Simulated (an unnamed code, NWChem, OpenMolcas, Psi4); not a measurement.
# The cost of calculations on CH4AlIn

CH4AlIn has 7 atoms, and is taken here with a charge of +1 and with spin multiplicity 2. A run at the CCSD(T)/def2-SVPD level (108 basis functions) took 2.4 min in the unnamed code, on 1 thread of an Arm Neoverse V2.

Neighbour distances include: In–Al 2.54 Å, In–C 2.44 Å, Al–C 1.87 Å, In–H 1.73 Å. Single points, run with the unnamed code. Settings: def2-SVPD (108 functions); unrestricted; core potential. Hardware for each run: 1 thread of an Arm Neoverse V2.

| Method | Energy (hartree) | Correlation energy (hartree) | Wall time | Notes |
| --- | --- | --- | --- | --- |
| PBE | −472.42466 | – | 15 s |  |
| SVWN5 | −470.86185 | – | 9.0 s |  |
| r²SCAN | −472.63833 | – | 37 s |  |
| HF | −470.90176 | – | 9.3 s |  |
| B3LYP | −472.71012 | – | 23 s |  |
| CAM-B3LYP | −472.56690 | – | 25 s |  |
| PBE0 | −472.45394 | – | 22 s |  |
| B2PLYP | −472.17324 | – | 27 s | 10 frozen orbitals |
| MP2 | −471.16330 | −0.26155 | 8.1 s | 10 frozen orbitals |
| CCSD(T) | −471.22103 | −0.31927 | 2.4 min | 10 frozen orbitals |

No ratio to PBE is drawn for the higher levels, because of different settings or searches for a lower state. MP2 gives 82 % of the correlation energy of CCSD(T).

The geometry is the same as above. Single points, computed with OpenMolcas 26.06. Settings: def2-SVPD (108 functions); unrestricted; core potential. Each one ran with 1 thread of an Arm Neoverse V1.

| Method | Energy (hartree) |
| --- | --- |
| PBE | −472.42465 |
| r²SCAN | −472.63824 |
| HF | −470.90176 |
| PBE0 | −472.45394 |

The geometry is the same as above. Single points, computed with NWChem 7.3.0. Settings: def2-SVPD (108 functions); unrestricted; core potential.

| Method | Energy (hartree) | Correlation energy (hartree) | Hardware | Notes |
| --- | --- | --- | --- | --- |
| SVWN5 | −470.86185 | – | 1 thread, AMD EPYC 7R43 (Zen 3) |  |
| HF | −470.90176 | – | 1 thread, Intel Xeon Platinum 8259CL (Cascade Lake) |  |
| B3LYP | −472.71012 | – | 1 thread, AMD EPYC 7R43 (Zen 3) |  |
| MP2 | −471.16330 | −0.26155 | 1 thread, Intel Xeon Platinum 8259CL (Cascade Lake) | 10 frozen orbitals |

The geometry is the same as above. Single points, computed with Psi4 1.11. Settings: def2-SVPD (108 functions); unrestricted; core potential.

| Method | Energy (hartree) | Hardware | Notes |
| --- | --- | --- | --- |
| PBE | −472.42466 | 1 thread, AMD EPYC 7571 |  |
| r²SCAN | −472.63848 | 1 thread, Intel Xeon 6975P-C (Granite Rapids) | also forces |
| PBE0 | −472.45394 | 1 thread, Intel Xeon 6975P-C (Granite Rapids) | also forces |

No ratio to PBE is drawn for r²SCAN or PBE0, since the runs differ in hardware and settings.

The CCSD(T) run was launched with `dft run job.yaml --threads 1 --pin off --max-ram 3480MiB --events-out events.jsonl --progress --plain --runs-dir runs`.

Times are wall-clock times, each measured once on a shared host, where other jobs can slow it. The unnamed code was a development build of December 2026, and later builds may differ in speed. Unless noted, its times include a search for a lower state from other starts. Results belong to these settings; their convergence is not shown here.
